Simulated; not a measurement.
C5H7FOS: results and run times by method

C5H7FOS (SMILES CSC1=CCC(F)O1) has 15 atoms, and is taken here as neutral and with spin multiplicity 1. A run at the CCSD(T)/def2-SVP level (151 basis functions) took 42 s, on 4 threads of an Arm Neoverse V1. Every run below took under a minute.

Neighbour distances include: C–S 1.75 to 1.83 Å, C–F 1.38 Å, C–O 1.39 to 1.42 Å, C–C 1.35 to 1.54 Å. Single points, computed with an electronic-structure code. Hardware for each run: 4 threads of an Arm Neoverse V1.

Method   Basis                       Energy (hartree)  Correlation energy (hartree)  Wall time  Notes
MP2      def2-TZVPP (357 functions)  −766.84991        −1.47557                      12 s       12 frozen orbitals
CCSD(T)  def2-SVP (151 functions)    −766.07581        −1.27272                      42 s       12 frozen orbitals

No ratio is drawn from the two times, since the runs differ in settings.

Another geometry was used too. Neighbour distances include: C–S 1.74 to 1.82 Å, C–F 1.38 Å, C–O 1.38 to 1.39 Å, C–C 1.33 to 1.54 Å. Single point, computed with an electronic-structure code. Settings: def2-SVP (151 functions); no search from other starts. r²SCAN-D4 took 2.1 s on 4 threads of an Arm Neoverse V1. Result: energy −767.35348 hartree.

The CCSD(T)/def2-SVP run was launched with:
    dft run input.yaml --threads 4 --pin off --max-ram 7830MiB --events-out events.jsonl --progress --plain --runs-dir runs

Each time is the wall time of a single run on a shared host, where other jobs can slow it. The program was a development build of December 2026, and later builds may differ in speed. Unless noted, its times include a search for a lower state from other starts. The results hold for the settings shown, and need not be converged.
